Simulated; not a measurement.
# What r²SCAN and CCSD(T) cost for C5H7ClO2

C5H7ClO2 (SMILES CC(=CCl)CC(=O)O) has 15 atoms, and is taken here as neutral and with spin multiplicity 1. A run at the CCSD(T)/def2-SVP level (151 basis functions) took 53 s, on 4 threads of an Arm Neoverse V1. Every run below took under a minute.

Neighbour distances include: C–Cl 1.74 Å, C–O 1.21 to 1.35 Å, C–C 1.34 to 1.51 Å, O–H 0.97 Å. Single points, computed with an electronic-structure code. Each one ran with 4 threads of an Arm Neoverse V1.

| Method | Basis | Energy (hartree) | Correlation energy (hartree) | Wall time | Notes |
| --- | --- | --- | --- | --- | --- |
| MP2 | def2-TZVPP (357 functions) | −804.26815 | −1.47380 | 14 s | 12 frozen orbitals |
| CCSD(T) | def2-SVP (151 functions) | −803.51287 | −1.27385 | 53 s | 12 frozen orbitals |

No cost ratio is given, since the runs differ in settings.

Another geometry was used too. Neighbour distances include: C–Cl 1.73 Å, C–O 1.20 to 1.33 Å, C–C 1.33 to 1.52 Å, O–H 0.97 Å. Single point, computed with an electronic-structure code. Settings: def2-SVP (151 functions); no search from other starts. r²SCAN-D4 took 2.4 s on 4 threads of an Arm Neoverse V1. Result: energy −804.77962 hartree.

The CCSD(T)/def2-SVP run was launched with `dft run input.yaml --threads 4 --pin off --max-ram 7830MiB --events-out events.jsonl --progress --plain --runs-dir runs`.

Times are wall-clock times, each measured once on a host shared with other jobs, which makes it rough. The times of the program are those of a development build of December 2026. Unless noted, its times include a search for a lower state from other starts. Results belong to these settings; their convergence is not shown here.
